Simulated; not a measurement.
# What r²SCAN and CCSD(T) cost for C5H2BrNS

C5H2BrNS (SMILES N#Cc1csc(Br)c1) has 10 atoms, and is taken here as neutral and with spin multiplicity 1. A run at the CCSD(T)/def2-SVP level (144 basis functions) finished in 65 s, on 2 threads of an Arm Neoverse V1.

Neighbour distances include: C–Br 1.86 Å, C–S 1.71 to 1.73 Å, C–N 1.16 Å, C–C 1.37 to 1.43 Å. Single points, run with an electronic-structure code. Hardware for each run: 2 threads of an Arm Neoverse V1.
- MP2 (def2-TZVPP, 304 functions; 20 frozen orbitals): 19 s; energy −3216.37418 hartree, correlation energy −1.40866 hartree
- CCSD(T) (def2-SVP, 144 functions; 20 frozen orbitals): 65 s; energy −3215.46083 hartree, correlation energy −1.23047 hartree

No ratio is drawn from the two times, since the runs differ in settings.

Another geometry was used too. Neighbour distances include: C–Br 1.88 Å, C–S 1.71 to 1.74 Å, C–N 1.15 Å, C–C 1.36 to 1.42 Å. Single point, computed with an electronic-structure code. Settings: def2-SVP (144 functions); no search from other starts. r²SCAN-D4 took 3.9 s on 2 threads of an Arm Neoverse V1. Result: energy −3218.00866 hartree, HOMO–LUMO gap 4.13 eV.

The CCSD(T)/def2-SVP run was launched with `dft run input.yaml --threads 2 --pin off --max-ram 5220MiB --events-out events.jsonl --progress --plain --runs-dir runs`.

Each time is the wall time of a single run on a host shared with other jobs, which makes it rough. The program was a development build of December 2026, and later builds may differ in speed. Unless noted, its times include a search for a lower state from other starts. Results belong to these settings; their convergence is not shown here.
